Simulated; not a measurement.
# The cost of calculations on C4H3IS

C4H3IS (SMILES Ic1ccsc1) has 9 atoms, and is taken here as neutral and with spin multiplicity 1. A run at the CCSD(T)/def2-TZVPP level (258 basis functions) took 6.1 min, on 4 threads of an Arm Neoverse V1. Every run below took under ten minutes.

Neighbour distances: C–I 2.07 Å, C–S 1.70 to 1.71 Å, C–C 1.36 to 1.42 Å, C–H 1.08 Å. Single points, computed with an electronic-structure code. Settings: core potential. Each one ran with 4 threads of an Arm Neoverse V1.

| Method | Basis | Energy (hartree) | Correlation energy (hartree) | HOMO–LUMO gap (eV) | Dipole (D) | Wall time | Notes |
| --- | --- | --- | --- | --- | --- | --- | --- |
| LDA | def2-TZVPP (258 functions) | −846.99734 | – | 4.01 | – | 1.7 s |  |
| BLYP-D4 | def2-TZVPP (258 functions) | −850.09109 | – | 3.96 | – | 2.8 s |  |
| B97M-V | def2-TZVPP (258 functions) | −850.08045 | – | 4.51 | – | 13 s |  |
| r²SCAN-D4 | def2-TZVPP (258 functions) | −850.19042 | – | 4.45 | 1.21 | 7.0 s | also forces |
| CAM-B3LYP-D4 | def2-TZVPP (258 functions) | −850.11709 | – | 8.25 | – | 5.0 s |  |
| HSE06-D4 | def2-TZVPP (258 functions) | −849.86942 | – | 5.21 | – | 5.0 s |  |
| PBE0-D4 | def2-TZVPP (258 functions) | −849.88731 | – | 5.97 | – | 4.5 s |  |
| PBE-QIDH | def2-TZVPP (258 functions) | −849.61316 | – | – | – | 9.0 s | 13 frozen orbitals |
| MP2 | def2-SVPD (166 functions) | −847.95516 | −0.81596 | – | – | 0.85 s | 13 frozen orbitals; no search from other starts; density fitting |
| RPA@PBE | def2-TZVPP (258 functions) | −849.27556 | −1.88291 | – | – | 10 s | 13 frozen orbitals |
| CCSD(T) | def2-TZVPP (258 functions) | −848.80196 | −1.35011 | – | – | 6.1 min | 13 frozen orbitals |

On like hardware and at like settings, PBE-QIDH/def2-TZVPP took about 5.3 times as long as LDA/def2-TZVPP, RPA@PBE/def2-TZVPP about 5.9 times and CCSD(T)/def2-TZVPP about 220 times. No ratio to LDA/def2-TZVPP is drawn for r²SCAN-D4/def2-TZVPP or MP2/def2-SVPD, since the runs differ in settings.

Neighbour distances at the start: C–I 2.11 Å, C–S 1.73 Å, C–C 1.38 to 1.43 Å, C–H 1.10 Å. Geometry optimisations, run with an electronic-structure code. Settings: core potential.

| Method | Basis | Energy (hartree) | Dipole (D) | Wall time | Hardware |
| --- | --- | --- | --- | --- | --- |
| r²SCAN-D4 | def2-SVP (115 functions) | −849.86879 | 1.08 | 2.6 min | 1 thread, Intel Xeon at 2.5 GHz (Skylake/Cascade Lake) |
| PBE0-D4 | def2-TZVP (229 functions) | −849.88609 | 1.17 | 43 s | 4 threads, Arm Neoverse V1 |

No ratio is drawn from the two times, since the runs differ in hardware and settings.

The CCSD(T)/def2-TZVPP run was launched with `dft run in.yaml --threads 4 --pin off --events-out ev --progress --plain --max-ram 10444MiB`.

Times are wall-clock times, each measured once on a shared host, where other jobs can slow it. The program was a development build of December 2026, and later builds may differ in speed. Unless noted, its times include a search for a lower state from other starts. Results belong to these settings; their convergence is not shown here.
